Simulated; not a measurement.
# What HSE06 and RPA@HF cost for CO2

CO2 has 3 atoms, and is taken here with a charge of +2 and with spin multiplicity 1. A run at the RPA@HF/6-31++G** level (54 basis functions) took 0.50 s, on 2 threads of an AMD EPYC 7R13 (Zen 3). Every run below took under ten seconds.

Neighbour distances: C–O 1.17 Å. Single point, computed with an electronic-structure code. Settings: 6-31++G** (54 functions). RPA@HF (3 frozen orbitals) took 0.50 s on 2 threads of an AMD EPYC 7R13 (Zen 3). Result: energy −186.67979 hartree, correlation energy −0.46161 hartree.

Another geometry was used too. Neighbour distances: C–O 1.09 to 1.21 Å. The geometry need not be a minimum. Single point with forces, computed with an electronic-structure code. Settings: pcseg-2 (90 functions). HSE06-D4 took 2.1 s on 2 threads of an AMD EPYC 7R13 (Zen 3). Result: energy −186.98708 hartree.

The RPA@HF/6-31++G** run was launched with `dft run in.yaml --threads 2 --pin off --events-out ev --progress --plain --max-ram 32768MiB --backend cpu`.

Each time is the wall time of a single run on a host shared with other jobs, which makes it rough. The times of the program are those of a development build of December 2026. Unless noted, its times include a search for a lower state from other starts. The results hold for the settings shown, and need not be converged.
